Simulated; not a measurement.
# How long does CCSD(T) take for SnOCl2F?

SnOCl2F (SMILES [O][Sn]([F])([Cl])[Cl]) has 5 atoms, and is taken here as neutral and with spin multiplicity 2. A run at the CCSD(T)/def2-TZVPP level (196 basis functions) needed 4.3 min, on 4 threads of an Intel Xeon Platinum 8488C (Sapphire Rapids). Every run below took under five minutes.

Neighbour distances: Sn–Cl 2.28 Å, Sn–F 1.89 Å, Sn–O 1.97 Å. Single points, computed with an electronic-structure code. Settings: unrestricted; core potential. Hardware for each run: 4 threads of an Intel Xeon Platinum 8488C (Sapphire Rapids).

| Method | Basis | Energy (hartree) | Correlation energy (hartree) | Dipole (D) | Wall time | Notes |
| --- | --- | --- | --- | --- | --- | --- |
| LDA | def2-TZVPP (196 functions) | −1305.44296 | – | – | 5.5 s |  |
| BLYP-D4 | def2-TZVPP (196 functions) | −1309.86841 | – | – | 10 s |  |
| B97M-V | def2-TZVPP (196 functions) | −1309.63489 | – | – | 17 s |  |
| r²SCAN-D4 | def2-TZVPP (196 functions) | −1309.87709 | – | 1.11 | 17 s | also forces |
| HSE06-D4 | def2-TZVPP (196 functions) | −1309.43617 | – | – | 13 s |  |
| LC-ωPBE | def2-TZVPP (196 functions) | −1309.60635 | – | – | 8.0 s |  |
| PBE0-D4 | def2-TZVPP (196 functions) | −1309.46020 | – | – | 14 s |  |
| B2PLYP | def2-TZVPP (196 functions) | −1309.36021 | – | – | 17 s | 16 frozen orbitals |
| MP2 | def2-QZVPP (336 functions) | −1308.29254 | −1.40994 | – | 65 s | 16 frozen orbitals |
| RPA@PBE | def2-TZVPP (196 functions) | −1308.47428 | −1.71732 | – | 14 s | 16 frozen orbitals |
| CCSD(T) | def2-TZVPP (196 functions) | −1308.03136 | −1.18677 | – | 4.3 min | 16 frozen orbitals |

No ratio to LDA/def2-TZVPP is drawn for the higher levels, because of different settings or searches for a lower state.

The CCSD(T)/def2-TZVPP run was launched with `dft run in.yaml --threads 4 --pin off --events-out ev --progress --plain --max-ram 10444MiB`.

Each time is the wall time of a single run on a host shared with other jobs, which makes it rough. The program was a development build of December 2026, and later builds may differ in speed. Unless noted, its times include a search for a lower state from other starts. The results hold for the settings shown, and need not be converged.
